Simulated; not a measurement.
# What r²SCAN and CCSD(T) cost for CSe2

CSe2 (SMILES [C]1[Se][Se]1) has 3 atoms, and is taken here as neutral and with spin multiplicity 1. A run at the CCSD(T)/def2-TZVPP level (127 basis functions) took 8.1 s, on 2 threads of an Arm Neoverse V2. Every run below took under ten seconds.

Neighbour distances: Se–Se 2.36 Å, C–Se 1.84 Å. Single points, run with an electronic-structure code. Each one ran with 2 threads of an Arm Neoverse V2.

| Method | Basis | Energy (hartree) | Wall time | Notes |
| --- | --- | --- | --- | --- |
| r²SCAN-D4 | def2-SVP (78 functions) | −4840.45170 | 1.1 s | no search from other starts |
| HF | STO-3G (41 functions) | −4784.37988 | 0.16 s |  |

No cost ratio is given, since the runs differ in settings.

Another geometry was used too. Neighbour distances: Se–Se 2.38 Å, C–Se 1.89 Å. Single point, run with an electronic-structure code. Settings: def2-TZVPP (127 functions). CCSD(T) (19 frozen orbitals) took 8.1 s on 2 threads of an Arm Neoverse V2. Result: energy −4838.17212 hartree, correlation energy −0.72098 hartree.

The CCSD(T)/def2-TZVPP run was launched with `dft run input.yaml --threads 2 --pin off --max-ram 4350MiB --events-out events.jsonl --progress --plain --runs-dir runs`.

Times are wall-clock times, each measured once on a host shared with other jobs, which makes it rough. The times of the program are those of a development build of December 2026. Unless noted, its times include a search for a lower state from other starts. The results hold for the settings shown, and need not be converged.
